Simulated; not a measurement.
What HF and r²SCAN cost for C7H5NO

C7H5NO (SMILES C#Cn1cccc1C=O) has 14 atoms, and is taken here as neutral and with spin multiplicity 1. A run at the r²SCAN-D4/def2-SVP level (151 basis functions) finished in 5.1 s, on 2 threads of an Intel Xeon at 2.5 GHz (Skylake/Cascade Lake). Every run below took under ten seconds.

Neighbour distances: C–O 1.21 Å, C–N 1.34 to 1.38 Å, C–C 1.20 to 1.44 Å, C–H 1.05 to 1.11 Å. Single points, computed with an electronic-structure code. Hardware for each run: 2 threads of an Intel Xeon at 2.5 GHz (Skylake/Cascade Lake).

Method     Basis                     Energy (hartree)  HOMO–LUMO gap (eV)  Wall time  Notes
r²SCAN-D4  def2-SVP (151 functions)  −399.10753        3.47                5.1 s      no search from other starts
HF         STO-3G (50 functions)     −392.16584        –                   0.95 s

No ratio is drawn from the two times, since the runs differ in settings.

The r²SCAN-D4/def2-SVP run was launched with:
    dft run input.yaml --threads 2 --pin off --max-ram 5220MiB --events-out events.jsonl --progress --plain --runs-dir runs

Times are wall-clock times, each measured once on a shared host, where other jobs can slow it. The times of the program are those of a development build of December 2026. Unless noted, its times include a search for a lower state from other starts. The results hold for the settings shown, and need not be converged.
